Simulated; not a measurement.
# What PBE and PBE0 cost for Si4H7

Si4H7 has 11 atoms, and is taken here with a charge of −1 and with spin multiplicity 3, which need not be its ground state. A run at the PBE0-D4/def2-TZVPD level (235 basis functions) needed 25 s, on 4 threads of an Arm Neoverse V2. Every run below took under a minute.

Neighbour distances: Si–Si 2.37 to 2.41 Å, Si–H 1.50 to 1.53 Å. Single points, computed with an electronic-structure code. Settings: def2-TZVPD (235 functions); unrestricted; no search from other starts. Hardware for each run: 4 threads of an Arm Neoverse V2.
- PBE-D4 (started from an earlier run): 13 s; energy −1161.55058 hartree
- r²SCAN-D4 (started from an earlier run): 17 s; energy −1162.03330 hartree
- PBE0-D4: 25 s; energy −1161.66016 hartree

No ratio to PBE-D4 is drawn for r²SCAN-D4 or PBE0-D4, because of different settings or a start from an earlier run. The highest filled level lies above zero in at least one run, where the extra charge is then held only by the finite basis.

The PBE0-D4 run was launched with `dft run in.yaml --threads 4 --pin off --events-out ev --progress --plain --max-ram 3916MiB`.

Each time is the wall time of a single run on a shared host, where other jobs can slow it. The times of the program are those of a development build of December 2026. Results belong to these settings; their convergence is not shown here.
